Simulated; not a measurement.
# The cost of calculations on CdTlF3

The system is a periodic cell of composition CdTlF3. A relaxation of cell and atoms at the r²SCAN level (5 atoms, 6×6×6 k mesh) finished in 9.3 min, on 1 thread of an Arm Neoverse N1. Every run below took under ten minutes.

Starting cell: 5 atoms, edges of 4.491, 4.492 and 4.501 Å, angles of 89.9°, 18.16 Å³ per atom. Relaxations of cell and atoms, run with an electronic-structure code. Settings: a 6×6×6 k mesh; no spin polarisation.
- PBE (plane waves to 420 eV with PAW): 1.8 min on 1 thread of an Arm Neoverse V1; relaxed volume 18.22 Å³/atom, gap 4.04 eV
- r²SCAN (plane waves to 500 eV with PAW): 9.3 min on 1 thread of an Arm Neoverse N1; relaxed volume 17.23 Å³/atom, gap 4.49 eV

No cost ratio is given, since the runs differ in hardware and settings.

The r²SCAN run was launched with `dft run input.yaml --threads 1 --pin off --max-ram 2560MiB --backend cpu --events-out ev --progress --plain --runs-dir out`.

Each time is the wall time of a single run on a host shared with other jobs, which makes it rough. The program was a development build of December 2026, and later builds may differ in speed. Gaps are read on the k mesh, which can miss the band edges. The results hold for the settings shown, and need not be converged.
